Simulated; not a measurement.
# How long does CCSD(T) take for C2H3ClInNO?

C2H3ClInNO (SMILES [CH3][In]([Cl])[N]=C=O) has 9 atoms, and is taken here as neutral and with spin multiplicity 1. A run at the CCSD(T)/def2-TZVPP level (258 basis functions) finished in 3.3 min, on 4 threads of an Intel Xeon Platinum 8488C (Sapphire Rapids).

Neighbour distances include: In–Cl 2.33 Å, In–N 2.03 Å, In–C 2.12 Å, C–O 1.17 Å. Single points, computed with an electronic-structure code. Settings: core potential. Each run used 4 threads of an Intel Xeon Platinum 8488C (Sapphire Rapids).

| Method | Basis | Energy (hartree) | Correlation energy (hartree) | HOMO–LUMO gap (eV) | Dipole (D) | Wall time | Notes |
| --- | --- | --- | --- | --- | --- | --- | --- |
| BLYP-D4 | def2-TZVPP (258 functions) | −858.43697 | – | 4.46 | – | 2.2 s |  |
| revPBE-D4 | def2-TZVPP (258 functions) | −858.44522 | – | 4.60 | – | 2.2 s |  |
| B97M-V | def2-TZVPP (258 functions) | −858.37278 | – | 5.00 | – | 6.5 s |  |
| r²SCAN-D4 | def2-TZVPP (258 functions) | −858.45210 | – | 5.11 | 4.80 | 4.3 s | also forces |
| HF | def2-mTZVPP (164 functions) | −857.03620 | – | – | – | 1.1 s | scalar-relativistic |
| HSE06-D4 | def2-TZVPP (258 functions) | −858.11612 | – | 6.00 | – | 3.2 s |  |
| LC-ωPBE | def2-TZVPP (258 functions) | −858.27996 | – | 11.40 | – | 2.7 s |  |
| PBE0-D4 | def2-TZVPP (258 functions) | −858.13551 | – | 6.76 | – | 3.5 s |  |
| B2PLYP | def2-TZVPP (258 functions) | −858.02148 | – | – | – | 6.0 s | 13 frozen orbitals |
| MP2 | def2-QZVPP (470 functions) | −857.19429 | −1.46953 | – | – | 20 s | 13 frozen orbitals |
| RPA@PBE | def2-TZVPP (258 functions) | −857.46302 | −1.84277 | – | – | 6.5 s | 13 frozen orbitals |
| CCSD(T) | def2-TZVPP (258 functions) | −856.97823 | −1.27664 | – | – | 3.3 min | 13 frozen orbitals |

At the same numerical settings on the same kind of machine, B2PLYP/def2-TZVPP took about 2.8 times as long as BLYP-D4/def2-TZVPP, RPA@PBE/def2-TZVPP about 3.0 times and CCSD(T)/def2-TZVPP about 93 times. No ratio to BLYP-D4/def2-TZVPP is drawn for r²SCAN-D4/def2-TZVPP or MP2/def2-QZVPP, since the runs differ in settings.

The CCSD(T)/def2-TZVPP run was launched with `dft run in.yaml --threads 4 --pin off --events-out ev --progress --plain --max-ram 10444MiB`.

Each time is the wall time of a single run on a shared host, where other jobs can slow it. The times of the program are those of a development build of December 2026. Unless noted, its times include a search for a lower state from other starts. Results belong to these settings; their convergence is not shown here.
